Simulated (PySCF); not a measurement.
How long does CCSD(T) take for C3H10OSi?

C3H10OSi has 15 atoms, and is taken here as neutral and with spin multiplicity 1. A run at the CCSD(T)/def2-TZVP level (221 basis functions) took 11 min in PySCF, on 2 threads of an Intel Xeon 6975P-C (Granite Rapids).

Neighbour distances: Si–O 1.63 Å, C–C 1.40 to 1.47 Å, Si–H 1.49 to 1.50 Å, C–H 1.08 to 1.28 Å. No bond of normal length joins SiH3O and C3H7, which come within 1.37 Å. The geometry comes from a search for a transition state. Single points, run with PySCF 2.14.0. Settings: density fitting. Each one ran with 2 threads of an Intel Xeon 6975P-C (Granite Rapids).

Method     Basis                       Energy (hartree)  Correlation energy (hartree)  HOMO–LUMO gap (eV)  Dipole (D)  Wall time  Notes
PBE-D4     def2-TZVPP (306 functions)  −484.68239        –                             3.44                3.50        24 s
SVWN5      def2-TZVPP (306 functions)  −482.23767        –                             3.40                3.41        21 s
r²SCAN-D4  def2-TZVPP (306 functions)  −484.93896        –                             3.91                3.71        44 s
B3LYP-D4   def2-TZVPP (306 functions)  −485.12613        –                             5.31                3.77        18 s
PBE0-D4    def2-TZVPP (306 functions)  −484.72469        –                             5.76                3.80        17 s
ωB97M-V    def2-TZVPP (306 functions)  −484.94625        –                             10.17               3.99        97 s
PBE-QIDH   def2-TZVPP (306 functions)  −484.60231        –                             –                   –           17 s       9 frozen orbitals
MP2        def2-TZVPP (306 functions)  −484.13635        −0.91077                      –                   –           4.2 s      9 frozen orbitals
CCSD(T)    def2-TZVP (221 functions)   −484.19816        −0.97594                      –                   –           11 min     9 frozen orbitals

With matching settings and hardware, ωB97M-V/def2-TZVPP took about 4.0 times as long as PBE-D4/def2-TZVPP, PBE-QIDH/def2-TZVPP about 0.72 times and MP2/def2-TZVPP about 0.17 times. A ratio under one can come from fewer iterations or a quieter host. No ratio to PBE-D4/def2-TZVPP is drawn for CCSD(T)/def2-TZVP, since the runs differ in settings.

The CCSD(T)/def2-TZVP run was launched with:
    python input.py

Times are wall-clock times, each measured once on a shared host, where other jobs can slow it. Results belong to these settings; their convergence is not shown here.
